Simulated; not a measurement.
# C8Nb: results and run times by method

C8Nb has 9 atoms, and is taken here with a charge of +1 and with spin multiplicity 3, which need not be its ground state. A run at the MP2/def2-TZVP level (288 basis functions) took 18 s, on 4 threads of an Arm Neoverse V2, building on an earlier run. Every run below took under a minute.

Neighbour distances: Nb–C 1.99 to 2.96 Å, C–C 1.28 to 1.32 Å. Single points, run with an electronic-structure code. Settings: def2-TZVP (288 functions); unrestricted; no search from other starts; core potential; started from an earlier run. Hardware for each run: 4 threads of an Arm Neoverse V2.

| Method | Energy (hartree) | Correlation energy (hartree) | Wall time | Notes |
| --- | --- | --- | --- | --- |
| PBE-D4 | −360.97886 | – | 8.0 s |  |
| revPBE-D4 | −361.34215 | – | 9.0 s |  |
| r²SCAN-D4 | −361.16552 | – | 41 s |  |
| PBE0-D4 | −360.91038 | – | 30 s |  |
| MP2 | −360.12611 | −1.26212 | 18 s | 8 frozen orbitals |

No ratio to PBE-D4 is drawn for r²SCAN-D4, PBE0-D4 or MP2, because of a start from an earlier run. ⟨S²⟩ of the unrestricted determinant reaches 5.07, against 2.00 for a pure spin state.

The MP2 run was launched with `dft run in.yaml --threads 4 --pin off --events-out ev --progress --plain --max-ram 4787MiB`.

Each time is the wall time of a single run on a host shared with other jobs, which makes it rough. The program was a development build of December 2026, and later builds may differ in speed. The results hold for the settings shown, and need not be converged.
